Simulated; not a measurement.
# What LDA and CCSD(T) cost for CH3ClZn

CH3ClZn (SMILES Cl[CH2][ZnH]) has 6 atoms, and is taken here as neutral and with spin multiplicity 1. A run at the CCSD(T)/def2-TZVPP level (179 basis functions) took 39 s, on 2 threads of an Arm Neoverse V2. Every run below took under a minute.

Neighbour distances: Zn–C 1.96 Å, C–Cl 1.80 Å, Zn–H 1.54 Å, C–H 1.09 Å. Single points, run with an electronic-structure code. Each one ran with 2 threads of an Arm Neoverse V2.

| Method | Basis | Energy (hartree) | Correlation energy (hartree) | HOMO–LUMO gap (eV) | Dipole (D) | Wall time | Notes |
| --- | --- | --- | --- | --- | --- | --- | --- |
| LDA | def2-TZVPP (179 functions) | −2274.74817 | – | 4.55 | – | 1.1 s |  |
| BLYP-D4 | def2-TZVPP (179 functions) | −2279.58060 | – | 4.53 | – | 1.9 s |  |
| B97M-V | def2-TZVPP (179 functions) | −2279.03688 | – | 5.01 | – | 9.0 s |  |
| r²SCAN-D4 | def2-TZVPP (179 functions) | −2279.44184 | – | 5.18 | 1.91 | 4.6 s | also forces |
| HF | cc-pVTZ-DK (174 functions) | −2294.81072 | – | – | 2.29 | 3.5 s | also forces |
| HSE06-D4 | def2-TZVPP (179 functions) | −2279.05126 | – | 5.82 | – | 2.8 s |  |
| PBE0-D4 | def2-TZVPP (179 functions) | −2279.06345 | – | 6.58 | – | 2.5 s |  |
| r²SCAN0-D4 | def2-TZVPP (179 functions) | −2279.39528 | – | 6.96 | – | 4.5 s |  |
| B2PLYP | def2-TZVPP (179 functions) | −2279.06130 | – | – | – | 4.3 s | 15 frozen orbitals |
| MP2 | def2-QZVPP (317 functions) | −2277.91768 | −0.94909 | – | – | 11 s | 15 frozen orbitals |
| RPA@PBE | def2-TZVPP (179 functions) | −2278.12170 | −1.26933 | – | – | 3.5 s | 15 frozen orbitals |
| CCSD(T) | def2-TZVPP (179 functions) | −2277.80889 | −0.89633 | – | – | 39 s | 15 frozen orbitals |

With matching settings and hardware, B2PLYP/def2-TZVPP took about 4.1 times as long as LDA/def2-TZVPP, RPA@PBE/def2-TZVPP about 3.3 times and CCSD(T)/def2-TZVPP about 37 times. No ratio to LDA/def2-TZVPP is drawn for r²SCAN-D4/def2-TZVPP or MP2/def2-QZVPP, since the runs differ in settings.

The CCSD(T)/def2-TZVPP run was launched with `dft run in.yaml --threads 2 --pin off --events-out ev --progress --plain --max-ram 4352MiB`.

Times are wall-clock times, each measured once on a host shared with other jobs, which makes it rough. The program was a development build of December 2026, and later builds may differ in speed. Unless noted, its times include a search for a lower state from other starts. The results hold for the settings shown, and need not be converged.
